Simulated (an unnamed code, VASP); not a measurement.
# CsCeSe2: results and run times by method

The system is a crystal of composition CsCeSe2. A run at the r²SCAN level (4 atoms, 5×5×5 k mesh) took 30 s in the unnamed code, on 1 thread of an Arm Neoverse V2.

Cell: 4 atoms, space group R-3m, edges of 4.427, 4.427 and 8.357 Å, angles of 74.6°, 90° and 60°, 33.76 Å³ per atom. Single point with forces and stress, computed with the unnamed code. Settings: plane waves to 500 eV with PAW; a 5×5×5 k mesh; no spin polarisation. r²SCAN took 30 s on 1 thread of an Arm Neoverse V2. Result: no gap, pressure 0.9 GPa, largest force 0.641 eV/Å.

The forces show that the atoms are well away from equilibrium.

The cell is the same as above. Single point with forces, stress and fields on a grid, run with VASP 6.6.1. Settings: plane waves to 500 eV with PAW (Ce, Cs_sv, Se); a 5×5×5 k mesh; no spin polarisation; revPBE, with 1 MPI rank on an AMD EPYC 7R13 (Zen 3). Result: no gap, pressure 2.4 GPa, largest force 0.588 eV/Å.

The forces show that the atoms are well away from equilibrium.

The r²SCAN run was launched with `dft run input.yaml --threads 1 --pin off --max-ram 2560MiB --backend cpu --events-out ev --progress --plain --runs-dir out`.

Times are wall-clock times, each measured once on a shared host, where other jobs can slow it. The unnamed code was a development build of December 2026, and later builds may differ in speed. The results hold for the settings shown, and need not be converged.
